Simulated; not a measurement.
# Timings for C4Co: PBE, PBE0 and more

C4Co has 5 atoms, and is taken here with a charge of +1 and with spin multiplicity 1. A run at the PBE0-D4/def2-TZVP level (169 basis functions) took 10 s, on 4 threads of an Arm Neoverse N1. Every run below took under a minute.

Neighbour distances: Co–C 1.91 to 2.00 Å, C–C 1.29 to 1.38 Å. Single points, run with an electronic-structure code. Settings: def2-TZVP (169 functions); no search from other starts. Each one ran with 4 threads of an Arm Neoverse N1.

| Method | Energy (hartree) | HOMO–LUMO gap (eV) | Wall time | Notes |
| --- | --- | --- | --- | --- |
| PBE-D4 | −1534.25458 | – | 3.6 s | started from an earlier run |
| r²SCAN-D4 | −1534.54407 | 0.37 | 7.5 s | started from an earlier run |
| PBE0-D4 | −1534.19076 | 2.98 | 10 s |  |

No ratio to PBE-D4 is drawn for r²SCAN-D4 or PBE0-D4, because of different settings or a start from an earlier run.

The PBE0-D4 run was launched with `dft run in.yaml --threads 4 --pin off --events-out ev --progress --plain --max-ram 8704MiB`.

Times are wall-clock times, each measured once on a host shared with other jobs, which makes it rough. The times of the program are those of a development build of December 2026. The results hold for the settings shown, and need not be converged.
